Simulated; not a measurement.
# Ga3S2 at 2 levels of theory: results, times and hardware

The system is a crystal of composition Ga3S2. A run at the r²SCAN level (5 atoms, 12×12×4 k mesh) finished in 67 s, on 1 thread of an AMD EPYC (Zen 3).

Cell: 5 atoms, space group P-6m2, edges of 3.560, 3.560 and 10.417 Å, angles of 90°, 90° and 120°, 22.87 Å³ per atom. Single points with forces and stress, computed with an electronic-structure code. Settings: a 12×12×4 k mesh; no spin polarisation. Each one ran with 1 thread of an AMD EPYC (Zen 3).

| Method | Basis | Gap (eV) | Pressure (GPa) | Largest force (eV/Å) | Wall time | Notes |
| --- | --- | --- | --- | --- | --- | --- |
| PBE | PAW, 420 eV | none | 0.0 | 0.000 | 2.9 min | also bands on a path, DOS, Bader charges, populations and fields on a grid |
| r²SCAN | PAW, 500 eV | none | −1.9 | 0.351 | 67 s |  |

No cost ratio is given, since the runs differ in settings.

The r²SCAN run was launched with `dft run input.yaml --threads 1 --pin off --max-ram 2560MiB --backend cpu --events-out ev --progress --plain --runs-dir out`.

Each time is the wall time of a single run on a host shared with other jobs, which makes it rough. The program was a development build of December 2026, and later builds may differ in speed. Results belong to these settings; their convergence is not shown here.
